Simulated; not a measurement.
# What r²SCAN and CCSD(T) cost for Si2H3S2

Si2H3S2 (SMILES [SiH3][Si](=S)[S-]) has 7 atoms, and is taken here with a charge of −1 and with spin multiplicity 1. A run at the CCSD(T)/def2-SVPD level (126 basis functions) took 9.0 s, on 2 threads of an Intel Xeon Platinum 8488C (Sapphire Rapids). Every run below took under ten seconds.

Neighbour distances: Si–S 2.03 Å, Si–Si 2.37 Å, Si–H 1.51 Å. Single points, run with an electronic-structure code. Each one ran with 2 threads of an Intel Xeon Platinum 8488C (Sapphire Rapids).

| Method | Basis | Energy (hartree) | Correlation energy (hartree) | HOMO–LUMO gap (eV) | Wall time | Notes |
| --- | --- | --- | --- | --- | --- | --- |
| PBE0 | def2-TZVPD (205 functions) | −1376.84234 | – | 4.59 | 5.7 s | also forces |
| MP2 | def2-TZVPPD (249 functions) | −1375.43707 | −0.59369 | – | 6.9 s | 20 frozen orbitals |
| CCSD(T) | def2-SVPD (126 functions) | −1374.93466 | −0.55420 | – | 9.0 s | 20 frozen orbitals |

No ratio to PBE0/def2-TZVPD is drawn for MP2/def2-TZVPPD or CCSD(T)/def2-SVPD, since the runs differ in settings.

Another geometry was used too. Neighbour distances: Si–S 2.03 Å, Si–Si 2.29 Å, Si–H 1.47 Å. Single point, run with an electronic-structure code. Settings: def2-SVPD (126 functions); no search from other starts. r²SCAN-D4 took 1.9 s on 2 threads of an Intel Xeon Platinum 8488C (Sapphire Rapids). Result: energy −1376.80105 hartree, HOMO–LUMO gap 2.90 eV.

The CCSD(T)/def2-SVPD run was launched with `dft run input.yaml --threads 2 --pin off --max-ram 4350MiB --events-out events.jsonl --progress --plain --runs-dir runs`.

Times are wall-clock times, each measured once on a host shared with other jobs, which makes it rough. The program was a development build of December 2026, and later builds may differ in speed. Unless noted, its times include a search for a lower state from other starts. The results hold for the settings shown, and need not be converged.
